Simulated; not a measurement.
The cost of calculations on GeNH8OF

GeNH8OF has 12 atoms, and is taken here as neutral and with spin multiplicity 1. A geometry optimisation at the BHLYP/def2-SVP level (114 basis functions) finished in 64 s, on 2 threads of an Arm Neoverse N1.

Neighbour distances at the start: Ge–F 1.76 Å, Ge–H 1.52 to 1.53 Å, O–H 0.96 Å, N–H 1.01 Å. No bond of normal length joins GeH3F, H2O and NH3, which come within 2.11 Å. Geometry optimisation, computed with an electronic-structure code. Settings: def2-SVP (114 functions). BHLYP took 64 s on 2 threads of an Arm Neoverse N1. Result: energy −2311.07469 hartree, dipole 2.39 D.

Neighbour distances at the start: Ge–F 1.78 Å, Ge–H 1.54 to 1.55 Å, O–H 0.98 Å, N–H 1.03 Å. No bond of normal length joins GeH3F, NH3 and H2O, which come within 2.18 Å. Geometry optimisation, computed with an electronic-structure code. Settings: def2-SVP (114 functions). PBE-D4 took 11 s on 2 threads of an Intel Xeon Platinum 8488C (Sapphire Rapids). Result: energy −2310.63982 hartree, dipole 2.13 D.

The BHLYP run was launched with:
    dft run input.yaml --threads 2 --pin off --max-ram 3072MiB --backend cpu --events-out ev --progress --plain --runs-dir out

Each time is the wall time of a single run on a shared host, where other jobs can slow it. The program was a development build of December 2026, and later builds may differ in speed. Unless noted, its times include a search for a lower state from other starts. The results hold for the settings shown, and need not be converged.
